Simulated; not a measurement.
# How long does CCSD(T) take for C2H6O2W?

C2H6O2W (SMILES [CH3][W]([CH3])(=[O])=[O]) has 11 atoms, and is taken here as neutral and with spin multiplicity 1. A run at the CCSD(T)/def2-TZVPP level (264 basis functions) needed 6.9 min, on 4 threads of an Arm Neoverse V1. Every run below took under ten minutes.

Neighbour distances: W–O 1.70 Å, W–C 2.11 Å, C–H 1.09 to 1.10 Å. Single points, computed with an electronic-structure code. Settings: core potential. Hardware for each run: 4 threads of an Arm Neoverse V1.

| Method | Basis | Energy (hartree) | Correlation energy (hartree) | HOMO–LUMO gap (eV) | Dipole (D) | Wall time | Notes |
| --- | --- | --- | --- | --- | --- | --- | --- |
| LDA | def2-TZVPP (264 functions) | −295.66609 | – | 4.04 | – | 1.6 s |  |
| revPBE-D4 | def2-TZVPP (264 functions) | −297.63086 | – | 4.11 | – | 2.6 s |  |
| B97M-V | def2-TZVPP (264 functions) | −297.54890 | – | 4.63 | – | 12 s |  |
| r²SCAN-D4 | def2-TZVPP (264 functions) | −297.51726 | – | 4.53 | 3.73 | 6.5 s | also forces |
| BHLYP-D4 | def2-TZVPP (264 functions) | −297.31094 | – | 8.51 | – | 3.6 s |  |
| HSE06-D4 | def2-TZVPP (264 functions) | −297.30767 | – | 5.53 | – | 3.7 s |  |
| PBE0-D4 | def2-TZVPP (264 functions) | −297.32011 | – | 6.32 | – | 3.7 s |  |
| PBE-QIDH | def2-TZVPP (264 functions) | −297.18508 | – | – | – | 7.5 s | 4 frozen orbitals |
| MP2 | def2-QZVPP (489 functions) | −296.99916 | −1.47599 | – | – | 26 s | 4 frozen orbitals |
| RPA@PBE | def2-TZVPP (264 functions) | −297.43155 | −2.00279 | – | – | 9.0 s | 4 frozen orbitals |
| CCSD(T) | def2-TZVPP (264 functions) | −296.90388 | −1.39269 | – | – | 6.9 min | 4 frozen orbitals |

With matching settings and hardware, PBE-QIDH/def2-TZVPP took about 4.8 times as long as LDA/def2-TZVPP, RPA@PBE/def2-TZVPP about 5.8 times and CCSD(T)/def2-TZVPP about 270 times. No ratio to LDA/def2-TZVPP is drawn for r²SCAN-D4/def2-TZVPP or MP2/def2-QZVPP, since the runs differ in settings.

The CCSD(T)/def2-TZVPP run was launched with `dft run in.yaml --threads 4 --pin off --events-out ev --progress --plain --max-ram 10444MiB`.

Each time is the wall time of a single run on a shared host, where other jobs can slow it. The program was a development build of December 2026, and later builds may differ in speed. Unless noted, its times include a search for a lower state from other starts. The results hold for the settings shown, and need not be converged.
